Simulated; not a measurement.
# Timings for AlSiH4O: PBE, CCSD(T) and more

AlSiH4O has 7 atoms, and is taken here with a charge of −1 and with spin multiplicity 1. A run at the CCSD(T)/def2-TZVPPD level (204 basis functions) needed 46 s, on 2 threads of an Arm Neoverse V2.

Neighbour distances include: Al–Si 2.35 Å, Si–O 1.69 Å, Al–O 1.79 Å, Si–H 1.52 Å. Single points, run with an electronic-structure code. Settings: def2-TZVPPD (204 functions). Each run used 2 threads of an Arm Neoverse V2.
- PBE-D4: 2.5 s; energy −609.32320 hartree
- r²SCAN-D4: 5.5 s; energy −609.60234 hartree
- B3LYP-D4: 3.9 s; energy −609.75131 hartree
- PBE0-D4: 3.6 s; energy −609.37281 hartree, HOMO–LUMO gap 4.54 eV
- ωB97M-V: 13 s; energy −609.62141 hartree
- CCSD(T) (11 frozen orbitals): 46 s; energy −608.67882 hartree, correlation energy −0.52065 hartree

At the same numerical settings on the same kind of machine, r²SCAN-D4 took about 2.2 times as long as PBE-D4, ωB97M-V about 5.0 times and CCSD(T) about 18 times.

The CCSD(T) run was launched with `dft run in.yaml --threads 2 --pin off --events-out ev --progress --plain --max-ram 4352MiB`.

Each time is the wall time of a single run on a host shared with other jobs, which makes it rough. The program was a development build of December 2026, and later builds may differ in speed. Unless noted, its times include a search for a lower state from other starts. Results belong to these settings; their convergence is not shown here.
